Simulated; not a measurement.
# The cost of calculations on C2H11FSi3

C2H11FSi3 (SMILES C[SiH2]C([SiH3])[SiH2]F) has 17 atoms, and is taken here as neutral and with spin multiplicity 1. A run at the CCSD(T)/def2-SVP level (151 basis functions) needed 39 s, on 2 threads of an Intel Xeon at 2.7 GHz. Every run below took under a minute.

Neighbour distances: Si–F 1.65 Å, Si–C 1.87 to 1.91 Å, Si–H 1.50 to 1.51 Å, C–H 1.11 Å. Single points, computed with an electronic-structure code. Each one ran with 2 threads of an Intel Xeon at 2.7 GHz.
- MP2 (def2-TZVPP, 373 functions; 18 frozen orbitals): 20 s; energy −1049.56030 hartree, correlation energy −0.98682 hartree
- CCSD(T) (def2-SVP, 151 functions; 18 frozen orbitals): 39 s; energy −1048.93051 hartree, correlation energy −0.88438 hartree

No cost ratio is given, since the runs differ in settings.

Another geometry was used too. Neighbour distances: Si–F 1.62 Å, Si–C 1.89 to 1.91 Å, Si–H 1.46 to 1.47 Å, C–H 1.09 Å. Single point, computed with an electronic-structure code. Settings: def2-SVP (151 functions); no search from other starts. r²SCAN-D4 took 2.9 s on 2 threads of an Intel Xeon at 2.7 GHz. Result: energy −1050.63989 hartree, HOMO–LUMO gap 7.15 eV.

The CCSD(T)/def2-SVP run was launched with `dft run input.yaml --threads 2 --pin off --max-ram 5220MiB --events-out events.jsonl --progress --plain --runs-dir runs`.

Times are wall-clock times, each measured once on a shared host, where other jobs can slow it. The program was a development build of December 2026, and later builds may differ in speed. Unless noted, its times include a search for a lower state from other starts. The results hold for the settings shown, and need not be converged.
